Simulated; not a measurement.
CH2AlBrSi: results and run times by method

CH2AlBrSi (SMILES [SiH]#[C][AlH][Br]) has 6 atoms, and is taken here as neutral and with spin multiplicity 1. A run at the r²SCAN-D4/def2-SVP level (92 basis functions) needed 1.7 s, on 2 threads of an Arm Neoverse V1.

Neighbour distances include: Al–Br 2.29 Å, Si–C 1.72 Å, Al–C 1.94 Å, Si–H 1.46 Å. Single points, run with an electronic-structure code. Hardware for each run: 2 threads of an Arm Neoverse V1.

Method     Basis                    Energy (hartree)  Wall time  Notes
r²SCAN-D4  def2-SVP (92 functions)  −3144.71632       1.7 s      no search from other starts
HF         STO-3G (43 functions)    −3107.68875       0.22 s

No ratio is drawn from the two times, since the runs differ in settings.

The r²SCAN-D4/def2-SVP run was launched with:
    dft run input.yaml --threads 2 --pin off --max-ram 4350MiB --events-out events.jsonl --progress --plain --runs-dir runs

Times are wall-clock times, each measured once on a shared host, where other jobs can slow it. The program was a development build of December 2026, and later builds may differ in speed. Unless noted, its times include a search for a lower state from other starts. Results belong to these settings; their convergence is not shown here.
